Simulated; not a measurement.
# Timings for B4SbN3: PBE and r²SCAN

The system is a crystal of composition B4SbN3. A run at the r²SCAN level (8 atoms, 10×10×4 k mesh) took 17 s, on 4 threads of an Arm Neoverse V2.

Cell: 8 atoms, space group Cm, edges of 4.886, 4.886 and 7.552 Å, angles of 110.8°, 110.8° and 31.2°, 10.86 Å³ per atom. Single points with forces, stress and bands on a path, run with an electronic-structure code. Settings: a 10×10×4 k mesh; no spin polarisation. Hardware for each run: 4 threads of an Arm Neoverse V2.
- PBE (plane waves to 420 eV with PAW): 9.6 s; no gap, pressure 2.5 GPa, largest force 0.174 eV/Å
- r²SCAN (plane waves to 500 eV with PAW): 17 s; no gap, pressure 0.0 GPa, largest force 0.005 eV/Å

No ratio is drawn from the two times, since the runs differ in settings.

Starting cell: 8 atoms, space group Cm, edges of 4.934, 4.934 and 7.709 Å, angles of 111.4°, 111.4° and 30.9°, 11.15 Å³ per atom. Relaxation of cell and atoms, run with an electronic-structure code. Further output: fields on a grid. Settings: plane waves to 500 eV with PAW; a 10×10×4 k mesh; no spin polarisation. r²SCAN took 2.3 min on 4 threads of an Arm Neoverse V2. Result: relaxed volume 10.86 Å³/atom, no gap.

The r²SCAN (single point) run was launched with `dft run input.yaml --threads 4 --pin off --max-ram 6451MiB --backend cpu --events-out ev --progress --plain --runs-dir out`.

Each time is the wall time of a single run on a shared host, where other jobs can slow it. The program was a development build of December 2026, and later builds may differ in speed. The results hold for the settings shown, and need not be converged.
